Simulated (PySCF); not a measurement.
# C6H5N: results and run times by method

C6H5N (SMILES CC1=CC1=CC#N) has 12 atoms, and is taken here as neutral and with spin multiplicity 1. An NMR calculation at the PBE0/pcSseg-1 level (144 basis functions) needed 11 s in PySCF, on 1 thread of an Arm Neoverse V2.

Neighbour distances: C–N 1.15 Å, C–C 1.33 to 1.46 Å, C–H 1.06 to 1.09 Å. NMR calculations, computed with PySCF 2.14.0 (with in-house routines). Settings: pcSseg-1 (144 functions); density fitting. Each one ran with 1 thread of an Arm Neoverse V2.
- CAM-B3LYP: 13 s; mean C shielding 79.3 ppm, mean H shielding 27.79 ppm, HOMO–LUMO gap 8.02 eV
- PBE0 (also field gradients): 11 s; mean C shielding 82.7 ppm, mean H shielding 27.67 ppm, HOMO–LUMO gap 5.60 eV

No ratio is drawn from the two times, since the runs differ in settings.

Each time is the wall time of a single run on a host shared with other jobs, which makes it rough. Results belong to these settings; their convergence is not shown here.
